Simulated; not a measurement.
# Timings for AlH5O3: PBE, CCSD(T) and more

AlH5O3 has 9 atoms, and is taken here as neutral and with spin multiplicity 1. A run at the CCSD(T)/def2-TZVPP level (205 basis functions) needed 52 s, on 4 threads of an Arm Neoverse V1.

Neighbour distances: Al–O 1.71 to 1.99 Å, Al–H 1.59 Å, O–H 0.95 to 0.97 Å. The geometry need not be a minimum. Single points, computed with an electronic-structure code. Hardware for each run: 4 threads of an Arm Neoverse V1.

| Method | Basis | Energy (hartree) | Correlation energy (hartree) | HOMO–LUMO gap (eV) | Wall time | Notes |
| --- | --- | --- | --- | --- | --- | --- |
| BLYP-D4 | def2-TZVPP (205 functions) | −471.33657 | – | – | 1.4 s |  |
| PBE-D4 | def2-TZVPP (205 functions) | −470.98326 | – | – | 1.2 s |  |
| B97M-V | def2-TZVPP (205 functions) | −471.23665 | – | – | 5.0 s |  |
| r²SCAN-D4 | def2-TZVPP (205 functions) | −471.22911 | – | – | 2.8 s |  |
| HF | STO-3G (29 functions) | −463.50147 | – | – | 0.10 s |  |
| B3LYP-D4 | def2-TZVPP (205 functions) | −471.40176 | – | – | 1.9 s |  |
| PBE0-D4 | def2-TZVPP (205 functions) | −471.00779 | – | 7.98 | 1.9 s |  |
| ωB97M-V | def2-TZVPP (205 functions) | −471.27565 | – | – | 5.5 s |  |
| B2PLYP | def2-TZVPP (205 functions) | −471.10650 | – | – | 3.1 s | 8 frozen orbitals |
| MP2 | def2-QZVPP (391 functions) | −470.59589 | −0.90158 | – | 12 s | 8 frozen orbitals |
| RPA@PBE | def2-TZVPP (205 functions) | −470.92188 | −1.29416 | – | 4.6 s | 8 frozen orbitals |
| CCSD(T) | def2-TZVPP (205 functions) | −470.55284 | −0.87761 | – | 52 s | 8 frozen orbitals |

With matching settings and hardware, B2PLYP/def2-TZVPP took about 2.5 times as long as PBE-D4/def2-TZVPP, RPA@PBE/def2-TZVPP about 3.6 times and CCSD(T)/def2-TZVPP about 42 times. No ratio to PBE-D4/def2-TZVPP is drawn for MP2/def2-QZVPP, since the runs differ in settings.

The CCSD(T)/def2-TZVPP run was launched with `dft run in.yaml --threads 4 --pin off --events-out ev --progress --plain --max-ram 9574MiB`.

Times are wall-clock times, each measured once on a shared host, where other jobs can slow it. The program was a development build of December 2026, and later builds may differ in speed. Unless noted, its times include a search for a lower state from other starts. The results hold for the settings shown, and need not be converged.
